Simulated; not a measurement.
# How long does HSE06 take for PuTe2?

The system is a crystal of composition PuTe2. A run at the HSE06 level (3 atoms, 6×6×6 k mesh) took 3.6 min, on 2 threads of an Intel Xeon 6975P-C (Granite Rapids), building on an earlier run. Every run below took under five minutes.

Cell: 3 atoms, space group Fm-3m, edges of 5.301 Å, angles of 60°, 35.11 Å³ per atom. Single points with forces, stress and populations, run with an electronic-structure code. Settings: plane waves to 420 eV with PAW. Each one ran with 2 threads of an Intel Xeon 6975P-C (Granite Rapids).
- PBE+U (8×8×8 mesh; U = 2 eV on Pu; no spin polarisation): 4.6 s; no gap, pressure −3.2 GPa
- HSE06 (6×6×6 mesh; spin-polarised; started from an earlier run; also fields on a grid): 3.6 min; no gap, pressure −0.5 GPa, net moment 5.66 μB

No cost ratio is given, since the runs differ in settings.

The HSE06 run was launched with `dft run input.yaml --threads 2 --pin off --max-ram 3072MiB --backend cpu --events-out ev --progress --plain --runs-dir out`.

Times are wall-clock times, each measured once on a host shared with other jobs, which makes it rough. The times of the program are those of a development build of December 2026. With spin, its times can include a search for a lower state. Some runs may not have reached the lowest state. Results belong to these settings; their convergence is not shown here.
